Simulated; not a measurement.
# The cost of calculations on Cu4Br3

Cu4Br3 has 7 atoms, and is taken here with a charge of −1 and with spin multiplicity 3, which need not be its ground state. A run at the PBE-QIDH/def2-SVP level (220 basis functions) needed 49 s, on 4 threads of an Arm Neoverse V1, building on an earlier run. Every run below took under a minute.

Neighbour distances: Cu–Br 2.30 to 2.43 Å, Cu–Cu 2.33 to 2.54 Å. Single points, run with an electronic-structure code. Settings: def2-SVP (220 functions); unrestricted; no search from other starts. Hardware for each run: 4 threads of an Arm Neoverse V1.

| Method | Energy (hartree) | Wall time | Notes |
| --- | --- | --- | --- |
| PBE-D4 | −14280.87226 | 13 s | started from an earlier run |
| PBE0-D4 | −14281.14385 | 36 s |  |
| PBE-QIDH | −14278.86292 | 49 s | 63 frozen orbitals; started from an earlier run |

No ratio to PBE-D4 is drawn for PBE0-D4 or PBE-QIDH, because of different settings or a start from an earlier run. The highest filled level lies above zero in at least one run, where the extra charge is then held only by the finite basis.

The PBE-QIDH run was launched with `dft run in.yaml --threads 4 --pin off --events-out ev --progress --plain --max-ram 6963MiB`.

Times are wall-clock times, each measured once on a host shared with other jobs, which makes it rough. The times of the program are those of a development build of December 2026. The results hold for the settings shown, and need not be converged.
